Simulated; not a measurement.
# How long does r²SCAN take for C4H5F3OS?

C4H5F3OS (SMILES O=S1CCC1C(F)(F)F) has 14 atoms, and is taken here as neutral and with spin multiplicity 1. A run at the r²SCAN-D4/def2-SVP level (155 basis functions) took 2.3 s, on 4 threads of an Arm Neoverse V1. Every run below took under ten seconds.

Neighbour distances include: S–O 1.45 Å, C–S 1.87 to 1.90 Å, C–F 1.33 to 1.35 Å, C–C 1.51 to 1.53 Å. Single points, run with an electronic-structure code. Each one ran with 4 threads of an Arm Neoverse V1.
- r²SCAN-D4 (def2-SVP, 155 functions; no search from other starts): 2.3 s; energy −927.51752 hartree
- HF (STO-3G, 54 functions): 0.28 s; energy −913.49965 hartree

No cost ratio is given, since the runs differ in settings.

The r²SCAN-D4/def2-SVP run was launched with `dft run input.yaml --threads 4 --pin off --max-ram 7830MiB --events-out events.jsonl --progress --plain --runs-dir runs`.

Times are wall-clock times, each measured once on a host shared with other jobs, which makes it rough. The times of the program are those of a development build of December 2026. Unless noted, its times include a search for a lower state from other starts. Results belong to these settings; their convergence is not shown here.
